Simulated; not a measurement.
What PBE and r²SCAN cost for Pt16NO

The system is a slab of composition Pt16NO. A run at the r²SCAN level (18 atoms, 6×6×1 k mesh) took 67 s, on 4 threads of an Intel Xeon 6975P-C (Granite Rapids).

Cell: 18 atoms, edges of 5.544, 5.544 and 23.290 Å, angles of 90°, 90° and 60°. Single points with forces, run with an electronic-structure code. Settings: a 6×6×1 k mesh; no spin polarisation. Hardware for each run: 4 threads of an Intel Xeon 6975P-C (Granite Rapids).

Method  Basis        Gap (eV)  Largest force (eV/Å)  Wall time
PBE     PAW, 420 eV  none      0.719                 31 s
RPBE    PAW, 420 eV  none      0.904                 32 s
r²SCAN  PAW, 500 eV  none      0.689                 67 s

No ratio to PBE is drawn for r²SCAN, since the runs differ in settings. The forces show that the atoms are well away from equilibrium.

The r²SCAN run was launched with:
    dft run input.yaml --threads 4 --pin off --max-ram 8192MiB --backend cpu --events-out ev --progress --plain --runs-dir out

Each time is the wall time of a single run on a host shared with other jobs, which makes it rough. The program was a development build of December 2026, and later builds may differ in speed. The results hold for the settings shown, and need not be converged.
